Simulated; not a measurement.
# The cost of calculations on C3H3LiO

C3H3LiO has 8 atoms, and is taken here as neutral and with spin multiplicity 1. A run at the CCSD(T)/def2-TZVP level (156 basis functions) finished in 46 s, on 2 threads of an Intel Xeon at 2.5 GHz (Skylake/Cascade Lake). Every run below took under a minute.

Neighbour distances include: C–O 1.24 Å, C–C 1.37 to 1.46 Å, Li–O 1.88 Å, Li–C 2.02 to 2.50 Å. Single points, run with an electronic-structure code. Each run used 2 threads of an Intel Xeon at 2.5 GHz (Skylake/Cascade Lake).
- PBE0 (def2-TZVPD, 195 functions; also forces): 7.8 s; energy −198.67371 hartree, HOMO–LUMO gap 4.46 eV, dipole 1.96 D
- CCSD(T) (def2-TZVP, 156 functions; 4 frozen orbitals): 46 s; energy −198.50471 hartree, correlation energy −0.78905 hartree

No cost ratio is given, since the runs differ in settings.

The CCSD(T)/def2-TZVP run was launched with `dft run input.yaml --threads 2 --pin off --max-ram 4350MiB --events-out events.jsonl --progress --plain --runs-dir runs`.

Times are wall-clock times, each measured once on a shared host, where other jobs can slow it. The program was a development build of December 2026, and later builds may differ in speed. Unless noted, its times include a search for a lower state from other starts. Results belong to these settings; their convergence is not shown here.
